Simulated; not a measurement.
Timings for C3H5F2: PBE, CCSD(T) and more

C3H5F2 (SMILES C[C](F)CF) has 10 atoms, and is taken here as neutral and with spin multiplicity 2. A run at the CCSD(T)/cc-pVDZ level (95 basis functions) needed 4.8 min, on 1 thread of an Arm Neoverse N1. Every run below took under five minutes.

Neighbour distances: C–F 1.34 to 1.41 Å, C–C 1.47 Å, C–H 1.09 to 1.10 Å. Single points, run with an electronic-structure code. Settings: cc-pVDZ (95 functions); unrestricted. Each run used 1 thread of an Arm Neoverse N1.

Method   Energy (hartree)  Correlation energy (hartree)  Wall time  Notes
PBE      −316.60649        –                             19 s
revPBE   −316.85545        –                             19 s
r²SCAN   −316.80805        –                             42 s
HF       −315.35604        –                             8.1 s
B3LYP    −316.95793        –                             25 s
PBE0     −316.62963        –                             24 s
MP2      −316.11752        −0.76148                      9.3 s      5 frozen orbitals
CCSD(T)  −316.18144        −0.82540                      4.8 min    5 frozen orbitals

No ratio to PBE is drawn for the higher levels, because of different settings or searches for a lower state. MP2 gives 92 % of the correlation energy of CCSD(T).

The CCSD(T) run was launched with:
    dft run input.yaml --threads 1 --pin off --max-ram 2610MiB --events-out events.jsonl --progress --plain --runs-dir runs

Times are wall-clock times, each measured once on a shared host, where other jobs can slow it. The times of the program are those of a development build of December 2026. Unless noted, its times include a search for a lower state from other starts. The results hold for the settings shown, and need not be converged.
